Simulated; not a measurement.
What BLYP and CCSD(T) cost for C2H6InN

C2H6InN (SMILES CC=[N][InH2]) has 10 atoms, and is taken here as neutral and with spin multiplicity 1. A run at the CCSD(T)/def2-TZVPP level (227 basis functions) needed 28 s, on 4 threads of an Intel Xeon 6975P-C (Granite Rapids). Every run below took under a minute.

Neighbour distances include: In–N 2.03 Å, C–N 1.25 Å, C–C 1.50 Å, In–H 1.71 Å. Single points, computed with an electronic-structure code. Settings: core potential. Each run used 4 threads of an Intel Xeon 6975P-C (Granite Rapids).

Method     Basis                       Energy (hartree)  Correlation energy (hartree)  HOMO–LUMO gap (eV)  Dipole (D)  Wall time  Notes
BLYP-D4    def2-TZVPP (227 functions)  −324.63082        –                             2.92                –           0.95 s
revPBE-D4  def2-TZVPP (227 functions)  −324.74980        –                             3.01                –           0.90 s
B97M-V     def2-TZVPP (227 functions)  −324.71659        –                             3.22                –           3.0 s
r²SCAN-D4  def2-TZVPP (227 functions)  −324.70749        –                             3.38                1.69        1.8 s      also forces
HSE06-D4   def2-TZVPP (227 functions)  −324.54653        –                             4.04                –           1.4 s
PBE0-D4    def2-TZVPP (227 functions)  −324.55615        –                             4.79                –           1.2 s
ωB97X-V    def2-TZVPP (227 functions)  −324.65378        –                             8.80                –           3.0 s
PBE-QIDH   def2-TZVPP (227 functions)  −324.32387        –                             –                   –           2.6 s      7 frozen orbitals
MP2        def2-QZVPP (433 functions)  −323.95742        −1.05459                      –                   –           9.0 s      7 frozen orbitals
RPA@PBE    def2-TZVPP (227 functions)  −324.15523        −1.31890                      –                   –           2.8 s      7 frozen orbitals
CCSD(T)    def2-TZVPP (227 functions)  −323.78638        −0.89142                      –                   –           28 s       7 frozen orbitals

At the same numerical settings on the same kind of machine, PBE-QIDH/def2-TZVPP took about 0.85 times as long as B97M-V/def2-TZVPP, RPA@PBE/def2-TZVPP about as long and CCSD(T)/def2-TZVPP about 9.0 times. A ratio under one can come from fewer iterations or a quieter host. No ratio to B97M-V/def2-TZVPP is drawn for MP2/def2-QZVPP, since the runs differ in settings.

The CCSD(T)/def2-TZVPP run was launched with:
    dft run in.yaml --threads 4 --pin off --events-out ev --progress --plain --max-ram 10444MiB

Each time is the wall time of a single run on a shared host, where other jobs can slow it. The program was a development build of December 2026, and later builds may differ in speed. Unless noted, its times include a search for a lower state from other starts. Results belong to these settings; their convergence is not shown here.
